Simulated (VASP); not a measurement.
Mo3Pt at 3 levels of theory: results, times and hardware

The system is a crystal of composition Mo3Pt. A relaxation of cell and atoms at the r²SCAN level (4 atoms, 5×5×5 k mesh) took 7.1 min in VASP, with 1 MPI rank on an Intel Xeon Platinum 8259CL (Cascade Lake). Every run below took under ten minutes.

Starting cell: 4 atoms, space group Pm-3m, edges of 3.974 Å, angles of 90°, 15.69 Å³ per atom. Relaxations of cell and atoms, computed with VASP 6.6.1. Settings: plane waves to 600 eV with PAW (Mo_sv, Pt); no spin polarisation.

Method         k mesh  Relaxed volume (Å³/atom)  Gap (eV)  Wall time  Hardware
LDA            7×7×7   14.92                     none      52 s       1 MPI rank, AMD EPYC 9R45 (Zen 5)
PBEsol-D3(BJ)  7×7×7   14.72                     none      83 s       1 MPI rank, AMD EPYC 9R45 (Zen 5)
r²SCAN         5×5×5   15.42                     none      7.1 min    1 MPI rank, Intel Xeon Platinum 8259CL (Cascade Lake)

No ratio to LDA is drawn for r²SCAN, since the runs differ in hardware and settings. The time of r²SCAN includes a first step with PBE, which took 32 s.

Each step of the r²SCAN run was launched with:
    mpirun -np 1 vasp_std > vasp.out

Times are wall-clock times, each measured once on a host shared with other jobs, which makes it rough. Results belong to these settings; their convergence is not shown here.
